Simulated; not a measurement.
# What PBEsol and HSE06 cost for In2O3

The system is a periodic cell of composition In2O3. A run at the HSE06 level (80 atoms, 1×1×1 shifted k mesh) needed 17 min, on 7 threads of an Arm Neoverse V2.

Cell: 80 atoms, space group P1, edges of 10.161 Å, angles of 90°, 13.12 Å³ per atom. Single points with forces, populations and analysis of states, run with an electronic-structure code. Settings: plane waves to 420 eV with PAW; a 1×1×1 shifted k mesh; no spin polarisation; symmetry off. Each run used 7 threads of an Arm Neoverse V2.
- PBEsol (also stress): 78 s; gap 1.81 eV, largest force 3.834 eV/Å
- HSE06: 17 min; gap 3.23 eV, largest force 3.952 eV/Å

No cost ratio is given, since the runs differ in settings. The gap is 1.42 eV wider with HSE06 than with PBEsol. The forces show that the atoms are well away from equilibrium.

The HSE06 run was launched with `dft run in.yaml --threads 7 --pin off --max-ram 13300MiB --runs-dir r --events-out ev --progress --plain`.

Times are wall-clock times, each measured once on a shared host, where other jobs can slow it. The program was a development build of December 2026, and later builds may differ in speed. Gaps are read on the k mesh, which can miss the band edges. The results hold for the settings shown, and need not be converged.
